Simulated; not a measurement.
# In2H2Cl2F2: results and run times by method

In2H2Cl2F2 has 8 atoms, and is taken here with a charge of −1 and with spin multiplicity 2. A run at the PBE0-DH/def2-mTZVP level (160 basis functions) needed 70 s, on 2 threads of an AMD EPYC 7R13 (Zen 3). Every run below took under five minutes.

Neighbour distances: In–Cl 2.52 Å, In–F 1.93 Å, In–H 1.69 Å. Single points, run with an electronic-structure code. Settings: def2-mTZVP (160 functions); unrestricted; core potential. Hardware for each run: 2 threads of an AMD EPYC 7R13 (Zen 3).

| Method | Energy (hartree) | Wall time | Notes |
| --- | --- | --- | --- |
| B97 | −1501.69838 | 44 s |  |
| PBE0-DH | −1501.08445 | 70 s | 20 frozen orbitals |

No cost ratio is given, since the runs differ in settings.

The PBE0-DH run was launched with `dft run in.yaml --threads 2 --pin off --events-out ev --progress --plain --max-ram 22528MiB --backend cpu`.

Times are wall-clock times, each measured once on a shared host, where other jobs can slow it. The program was a development build of December 2026, and later builds may differ in speed. Unless noted, its times include a search for a lower state from other starts. The results hold for the settings shown, and need not be converged.
